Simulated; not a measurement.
# C3HF3N2S: results and run times by method

C3HF3N2S (SMILES FC(F)(F)c1nncs1) has 10 atoms, and is taken here as neutral and with spin multiplicity 1. A run at the r²SCAN-D4/def2-SVP level (135 basis functions) took 0.82 s, on 4 threads of an Intel Xeon 6975P-C (Granite Rapids).

Neighbour distances include: C–S 1.73 to 1.74 Å, C–F 1.33 to 1.34 Å, N–N 1.31 Å, C–N 1.28 to 1.29 Å. Single points, run with an electronic-structure code. Each one ran with 4 threads of an Intel Xeon 6975P-C (Granite Rapids).

| Method | Basis | Energy (hartree) | Wall time | Notes |
| --- | --- | --- | --- | --- |
| r²SCAN-D4 | def2-SVP (135 functions) | −921.32279 | 0.82 s | no search from other starts |
| HF | STO-3G (50 functions) | −907.53085 | 0.14 s |  |

No cost ratio is given, since the runs differ in settings.

The r²SCAN-D4/def2-SVP run was launched with `dft run input.yaml --threads 4 --pin off --max-ram 7830MiB --events-out events.jsonl --progress --plain --runs-dir runs`.

Times are wall-clock times, each measured once on a host shared with other jobs, which makes it rough. The program was a development build of December 2026, and later builds may differ in speed. Unless noted, its times include a search for a lower state from other starts. The results hold for the settings shown, and need not be converged.
